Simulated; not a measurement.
# What PBE and HSE06 cost for PbGe3Se4

The system is a crystal of composition PbGe3Se4. A run at the HSE06 level (8 atoms, 4×4×2 k mesh) needed 5.0 min, on 4 threads of an Intel Xeon Platinum 8259CL (Cascade Lake). Every run below took under ten minutes.

Cell: 8 atoms, space group Pm, edges of 4.528, 3.919 and 11.211 Å, angles of 90°, 90.1° and 90°, 24.87 Å³ per atom. Single points with forces, stress and bands on a path, run with an electronic-structure code. Settings: no spin polarisation. Each run used 4 threads of an Intel Xeon Platinum 8259CL (Cascade Lake).
- PBE (plane waves to 420 eV with PAW; 6×6×2 mesh): 24 s; gap 0.79 eV, pressure 2.2 GPa, largest force 0.260 eV/Å
- r²SCAN (plane waves to 500 eV with PAW; 6×6×2 mesh; also fields on a grid): 29 s; gap 1.02 eV, pressure 0.9 GPa, largest force 0.036 eV/Å
- HSE06 (plane waves to 420 eV with PAW; 4×4×2 mesh): 5.0 min; gap 1.23 eV, pressure 0.4 GPa, largest force 0.089 eV/Å
- PBE0 (plane waves to 420 eV with PAW; 4×4×2 mesh; also fields on a grid): 4.9 min; gap 1.83 eV, pressure 0.4 GPa, largest force 0.112 eV/Å

No ratio to PBE is drawn for r²SCAN, HSE06 or PBE0, since the runs differ in settings.

Starting cell: 8 atoms, space group Pm, edges of 4.298, 3.955 and 11.099 Å, angles of 90°, 90.4° and 90°, 23.58 Å³ per atom. Relaxation of cell and atoms, computed with an electronic-structure code. Settings: plane waves to 500 eV with PAW; a 6×6×2 k mesh; no spin polarisation. r²SCAN+rVV10 took 4.0 min on 4 threads of an Intel Xeon Platinum 8488C (Sapphire Rapids). Result: relaxed volume 24.86 Å³/atom, gap 1.00 eV.

The HSE06 run was launched with `dft run input.yaml --threads 4 --pin off --max-ram 5529MiB --backend cpu --events-out ev --progress --plain --runs-dir out`.

Each time is the wall time of a single run on a host shared with other jobs, which makes it rough. The times of the program are those of a development build of December 2026. Gaps are read on the k mesh, which can miss the band edges. The results hold for the settings shown, and need not be converged.
